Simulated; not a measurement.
# C32H20MnN4: results and run times by method

C32H20MnN4 has 57 atoms, and is taken here as neutral and with spin multiplicity 4, which need not be its ground state. A run at the B2PLYP/def2-SVP level (635 basis functions) took 39 s, on one NVIDIA H100 GPU and 2 threads of an AMD EPYC 7R13 (Zen 3), building on an earlier run. Every run below took under a minute.

Neighbour distances: Mn–N 1.99 to 2.01 Å, C–N 1.38 to 1.39 Å, C–C 1.36 to 1.49 Å, C–H 1.09 Å. Single points, computed with an electronic-structure code. Settings: unrestricted; no search from other starts. Hardware for each run: one NVIDIA H100 GPU and 2 threads of an AMD EPYC 7R13 (Zen 3).

| Method | Basis | Energy (hartree) | Wall time | Notes |
| --- | --- | --- | --- | --- |
| BLYP-D4 | def2-SVP (635 functions) | −2600.09125 | 12 s | density fitting; started from an earlier run |
| PBE-D4 | def2-SVP (635 functions) | −2598.51613 | 16 s | density fitting; started from an earlier run |
| r²SCAN-D4 | def2-SVP (635 functions) | −2599.62626 | 29 s | density fitting; started from an earlier run; also forces |
| HF | 6-31G (391 functions) | −2590.45306 | 15 s |  |
| B3LYP-D4 | def2-SVP (635 functions) | −2600.57802 | 15 s | density fitting; started from an earlier run |
| PBE0-D4 | def2-SVP (635 functions) | −2598.60472 | 47 s | density fitting; started from an earlier run; also forces |
| B2PLYP | def2-SVP (635 functions) | −2598.61917 | 39 s | 41 frozen orbitals; density fitting; started from an earlier run |

No ratio to PBE-D4/def2-SVP is drawn for the higher levels, because of different settings or a start from an earlier run. ⟨S²⟩ of the unrestricted determinant reaches 6.94, against 3.75 for a pure spin state.

The B2PLYP/def2-SVP run was launched with `dft run in.yaml --threads 2 --pin off --events-out ev --progress --plain --max-ram 20480MiB --backend cuda --devices 0, --max-vram 18GiB`.

Times are wall-clock times, each measured once on a host shared with other jobs, which makes it rough. Other jobs may have used the GPU too. The program was a development build of December 2026, and later builds may differ in speed. Results belong to these settings; their convergence is not shown here.
